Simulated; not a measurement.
# C2H6BN at 11 levels of theory: results, times and hardware

C2H6BN (SMILES CC1BN1) has 10 atoms, and is taken here as neutral and with spin multiplicity 1. A run at the CCSD(T)/def2-TZVPP level (208 basis functions) took 71 s, on 2 threads of an Arm Neoverse V1.

Neighbour distances include: C–N 1.47 Å, C–C 1.51 Å, B–N 1.34 Å, B–C 1.56 Å. Single points, computed with an electronic-structure code. Each run used 2 threads of an Arm Neoverse V1.

| Method | Basis | Energy (hartree) | Correlation energy (hartree) | HOMO–LUMO gap (eV) | Dipole (D) | Wall time | Notes |
| --- | --- | --- | --- | --- | --- | --- | --- |
| LDA | def2-TZVPP (208 functions) | −157.97154 | – | 5.30 | – | 1.4 s |  |
| BLYP-D4 | def2-TZVPP (208 functions) | −159.39266 | – | 5.47 | – | 2.3 s |  |
| B97M-V | def2-TZVPP (208 functions) | −159.45938 | – | 6.08 | – | 11 s |  |
| r²SCAN-D4 | def2-TZVPP (208 functions) | −159.35672 | – | 6.05 | 1.10 | 5.5 s | also forces |
| BHLYP-D4 | def2-TZVPP (208 functions) | −159.36437 | – | 9.83 | – | 2.8 s |  |
| HSE06-D4 | def2-TZVPP (208 functions) | −159.25243 | – | 6.91 | – | 2.9 s |  |
| PBE0-D4 | def2-TZVPP (208 functions) | −159.26255 | – | 7.70 | – | 2.8 s |  |
| PBE-QIDH | def2-TZVPP (208 functions) | −159.23200 | – | – | – | 5.0 s | 4 frozen orbitals |
| MP2 | def2-QZVPP (408 functions) | −159.08874 | −0.69209 | – | – | 25 s | 4 frozen orbitals |
| RPA@PBE | def2-TZVPP (208 functions) | −159.43037 | −1.07737 | – | – | 6.0 s | 4 frozen orbitals |
| CCSD(T) | def2-TZVPP (208 functions) | −159.10014 | −0.71116 | – | – | 71 s | 4 frozen orbitals |

On like hardware and at like settings, PBE-QIDH/def2-TZVPP took about 3.6 times as long as LDA/def2-TZVPP, RPA@PBE/def2-TZVPP about 4.3 times and CCSD(T)/def2-TZVPP about 50 times. No ratio to LDA/def2-TZVPP is drawn for r²SCAN-D4/def2-TZVPP or MP2/def2-QZVPP, since the runs differ in settings.

The CCSD(T)/def2-TZVPP run was launched with `dft run in.yaml --threads 2 --pin off --events-out ev --progress --plain --max-ram 4352MiB`.

Each time is the wall time of a single run on a host shared with other jobs, which makes it rough. The program was a development build of December 2026, and later builds may differ in speed. Unless noted, its times include a search for a lower state from other starts. Results belong to these settings; their convergence is not shown here.
